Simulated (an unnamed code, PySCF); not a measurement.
Timings for GaSiH3OF2: PBE, CCSD(T) and more

GaSiH3OF2 (SMILES [F][Ga]([F])[O][SiH3]) has 8 atoms, and is taken here as neutral and with spin multiplicity 1. A run at the CCSD(T)/def2-TZVPP level (225 basis functions) needed 2.4 min in the unnamed code, on 4 threads of an Arm Neoverse V2.

Neighbour distances: Ga–F 1.73 Å, Ga–O 1.74 Å, Si–O 1.64 Å, Si–H 1.48 to 1.49 Å. Single points, computed with the unnamed code. Hardware for each run: 4 threads of an Arm Neoverse V2.

Method     Basis                       Energy (hartree)  Correlation energy (hartree)  HOMO–LUMO gap (eV)  Dipole (D)  Wall time  Notes
LDA        def2-TZVPP (225 functions)  −2485.33207       –                             4.62                –           1.0 s
BLYP-D4    def2-TZVPP (225 functions)  −2491.39803       –                             4.78                –           1.7 s
B97M-V     def2-TZVPP (225 functions)  −2490.80379       –                             5.38                –           7.5 s
r²SCAN-D4  def2-TZVPP (225 functions)  −2491.19299       –                             5.55                1.39        3.9 s      also forces
BHLYP-D4   def2-TZVPP (225 functions)  −2491.22444       –                             9.55                –           2.8 s
HSE06-D4   def2-TZVPP (225 functions)  −2490.68007       –                             6.52                –           2.9 s
PBE0-D4    def2-TZVPP (225 functions)  −2490.69857       –                             7.30                –           2.6 s
PBE-QIDH   def2-TZVPP (225 functions)  −2490.24946       –                             –                   –           4.5 s      17 frozen orbitals
MP2        def2-QZVPP (420 functions)  −2489.43706       −1.40080                      –                   –           16 s       17 frozen orbitals
RPA@PBE    def2-TZVPP (225 functions)  −2489.54245       −1.66324                      –                   –           4.0 s      17 frozen orbitals
CCSD(T)    def2-TZVPP (225 functions)  −2489.09605       −1.12396                      –                   –           2.4 min    17 frozen orbitals

At the same numerical settings on the same kind of machine, PBE-QIDH/def2-TZVPP took about 4.5 times as long as LDA/def2-TZVPP, RPA@PBE/def2-TZVPP about 4.0 times and CCSD(T)/def2-TZVPP about 140 times. No ratio to LDA/def2-TZVPP is drawn for r²SCAN-D4/def2-TZVPP or MP2/def2-QZVPP, since the runs differ in settings.

Neighbour distances: Ga–F 1.73 Å, Ga–O 1.74 Å, Si–O 1.64 Å, Si–H 1.48 to 1.49 Å. Single points, run with PySCF 2.14.0. Settings: def2-TZVPP (225 functions); density fitting. Each one ran with 2 threads of an Intel Xeon Platinum 8488C (Sapphire Rapids).

Method     Energy (hartree)  HOMO–LUMO gap (eV)  Dipole (D)  Notes
PBE-D4     −2490.63169       4.86                1.39
r²SCAN-D4  −2491.19297       5.55                1.41
PBE0-D4    −2490.69857       7.30                1.48
PBE-QIDH   −2490.13402       –                   –           22 frozen orbitals

The CCSD(T)/def2-TZVPP run was launched with:
    dft run in.yaml --threads 4 --pin off --events-out ev --progress --plain --max-ram 10444MiB

Times are wall-clock times, each measured once on a host shared with other jobs, which makes it rough. The times of the unnamed code are those of a development build of December 2026. Unless noted, its times include a search for a lower state from other starts. Results belong to these settings; their convergence is not shown here.
